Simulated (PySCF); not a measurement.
# Timings for Si2NH5: TPSSh and B3LYP

Si2NH5 (SMILES [SiH2][NH+]=[SiH2]) has 8 atoms, and is taken here with a charge of +1 and with spin multiplicity 2. A run at the B3LYP-D3(BJ)/def2-TZVP level (135 basis functions) needed 15 s in PySCF, on 1 thread of an Intel Xeon at 2.5 GHz. Every run below took under a minute.

Neighbour distances: Si–N 1.73 Å, Si–H 1.44 Å, N–H 1.02 Å. Single points, run with PySCF 2.14.0 (with in-house routines). Settings: def2-TZVP (135 functions); unrestricted; density fitting. Each one ran with 1 thread of an Intel Xeon at 2.5 GHz.

| Method | Energy (hartree) | Wall time |
| --- | --- | --- |
| B3LYP-D3(BJ) | −636.53155 | 15 s |
| TPSSh | −636.51642 | 39 s |

No ratio is drawn from the two times, since the runs differ in settings.

Each time is the wall time of a single run on a shared host, where other jobs can slow it. The results hold for the settings shown, and need not be converged.
